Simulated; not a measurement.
# Timings for CH6OSi: PBE, CCSD(T) and more

CH6OSi has 9 atoms, and is taken here with a charge of +1 and with spin multiplicity 2. A run at the CCSD(T)/def2-TZVPP level (188 basis functions) needed 6.3 min, on 4 threads of an Arm Neoverse V2, building on an earlier run. Every run below took under ten minutes.

Neighbour distances: Si–O 1.64 Å, C–O 1.41 Å, Si–H 1.48 to 1.49 Å, C–H 1.09 to 1.10 Å. Single points, run with an electronic-structure code. Settings: unrestricted; no search from other starts; started from an earlier run. Each run used 4 threads of an Arm Neoverse V2.

| Method | Basis | Energy (hartree) | Correlation energy (hartree) | Wall time | Notes |
| --- | --- | --- | --- | --- | --- |
| PBE-D4 | def2-TZVP (135 functions) | −405.83868 | – | 1.4 s |  |
| r²SCAN-D4 | def2-TZVP (135 functions) | −406.03597 | – | 2.6 s |  |
| PBE0-D4 | def2-TZVP (135 functions) | −405.86704 | – | 1.6 s |  |
| CCSD(T) | def2-TZVPP (188 functions) | −405.44561 | −0.55859 | 6.3 min | 7 frozen orbitals |

No ratio to PBE-D4/def2-TZVP is drawn for r²SCAN-D4/def2-TZVP, PBE0-D4/def2-TZVP or CCSD(T)/def2-TZVPP, because of different settings or a start from an earlier run.

The CCSD(T)/def2-TZVPP run was launched with `dft run in.yaml --threads 4 --pin off --events-out ev --progress --plain --max-ram 3916MiB`.

Each time is the wall time of a single run on a host shared with other jobs, which makes it rough. The times of the program are those of a development build of December 2026. Results belong to these settings; their convergence is not shown here.
